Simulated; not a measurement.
# C2H18OSi9Zn: results and run times by method

C2H18OSi9Zn has 31 atoms, and is taken here as neutral and with spin multiplicity 1. A run at the CCSD(T)/def2-SVP level (268 basis functions) took 11 s, on one NVIDIA H100 GPU and 11 threads of an AMD EPYC 7R13 (Zen 3).

Neighbour distances include: Zn–O 1.80 Å, Zn–C 1.94 Å, Si–Si 2.35 to 2.40 Å, Si–O 1.65 Å. Single points, run with an electronic-structure code. Each run used one NVIDIA H100 GPU and 11 threads of an AMD EPYC 7R13 (Zen 3).

| Method | Basis | Energy (hartree) | Dipole (D) | Wall time | Notes |
| --- | --- | --- | --- | --- | --- |
| LDA | def2-TZVPP | −4532.72396 | 2.82 | 4.7 s | also forces |
| PBE-D4 | def2-TZVPP | −4545.62073 | 2.85 | 6.7 s | also forces |
| B97M-V | def2-TZVPP | −4546.35733 | 2.90 | 6.9 s | also forces |
| r²SCAN-D4 | def2-TZVPP | −4547.06306 | 2.81 | 5.8 s | also forces |
| B3LYP-D4 | def2-TZVPP | −4547.68282 | 2.78 | 5.5 s | also forces |
| PBE0-D4 | def2-TZVPP | −4545.90828 | 2.73 | 7.0 s | also forces |
| ωB97M-V | def2-TZVPP | −4546.99039 | 2.64 | 8.9 s | also forces |
| PBE-QIDH | def2-TZVPP | −4544.81912 | – | 8.5 s |  |
| MP2 | def2-TZVPP | −4541.70876 | – | 6.9 s |  |
| CCSD(T) | def2-SVP (268 functions) | −4540.04504 | – | 11 s |  |

No ratio to PBE-D4/def2-TZVPP is drawn for the higher levels, because of different settings or a GPU on a shared host.

Each time is the wall time of a single run on a host shared with other jobs, which makes it rough. Other jobs may have used the GPU too. The program was a development build of December 2026, and later builds may differ in speed. Unless noted, its times include a search for a lower state from other starts. Results belong to these settings; their convergence is not shown here.
